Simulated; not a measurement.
# BH2TeF at 2 levels of theory: results, times and hardware

BH2TeF has 5 atoms, and is taken here as neutral and with spin multiplicity 1. A geometry optimisation at the PBE0-D4/def2-TZVP level (124 basis functions) needed 92 s, on 2 threads of an Intel Xeon Platinum 8259CL (Cascade Lake). Every run below took under five minutes.

Neighbour distances at the start: Te–F 2.07 Å, B–Te 2.11 Å, Te–H 1.69 Å, B–H 1.22 Å. Geometry optimisation, computed with an electronic-structure code. Settings: def2-TZVP (124 functions); core potential. PBE0-D4 took 92 s on 2 threads of an Intel Xeon Platinum 8259CL (Cascade Lake). Result: energy −393.84311 hartree, dipole 2.08 D.

Neighbour distances at the start: Te–F 1.98 Å, B–Te 2.14 Å, Te–H 1.69 Å, B–H 1.15 Å. Geometry optimisation, computed with an electronic-structure code. Settings: def2-SVP (64 functions); core potential. PBE-D4 took 16 s on 2 threads of an Intel Xeon Platinum 8259CL (Cascade Lake). Result: energy −393.54784 hartree, dipole 3.49 D.

The PBE0-D4/def2-TZVP run was launched with `dft run in.yaml --threads 2 --pin off --events-out ev --progress --plain --max-ram 4352MiB`.

Each time is the wall time of a single run on a shared host, where other jobs can slow it. The program was a development build of December 2026, and later builds may differ in speed. Unless noted, its times include a search for a lower state from other starts. The results hold for the settings shown, and need not be converged.
